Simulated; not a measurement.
# FeCo5Al6 at 3 levels of theory: results, times and hardware

The system is a crystal of composition FeCo5Al6. A run at the r²SCAN level (12 atoms, 10×10×6 k mesh) finished in 68 s, on 4 threads of an Intel Xeon Platinum 8375C (Ice Lake). Every run below took under five minutes.

Cell: 12 atoms, space group P4/mmm, edges of 4.037, 4.037 and 8.554 Å, angles of 90°, 11.62 Å³ per atom. Single points with forces, stress, bands on a path, DOS, populations and fields on a grid, computed with an electronic-structure code. Settings: a 10×10×6 k mesh; no spin polarisation. Each one ran with 4 threads of an Intel Xeon Platinum 8375C (Ice Lake).

| Method | Basis | Gap (eV) | Pressure (GPa) | Largest force (eV/Å) | Wall time |
| --- | --- | --- | --- | --- | --- |
| LDA | PAW, 420 eV | none | −11.3 | 0.016 | 37 s |
| PBE | PAW, 420 eV | none | 0.0 | 0.004 | 36 s |
| r²SCAN | PAW, 500 eV | none | −5.6 | 0.074 | 68 s |

No ratio to PBE is drawn for r²SCAN, since the runs differ in settings.

The r²SCAN run was launched with `dft run input.yaml --threads 4 --pin off --max-ram 8192MiB --backend cpu --events-out ev --progress --plain --runs-dir out`.

Each time is the wall time of a single run on a shared host, where other jobs can slow it. The times of the program are those of a development build of December 2026. Results belong to these settings; their convergence is not shown here.
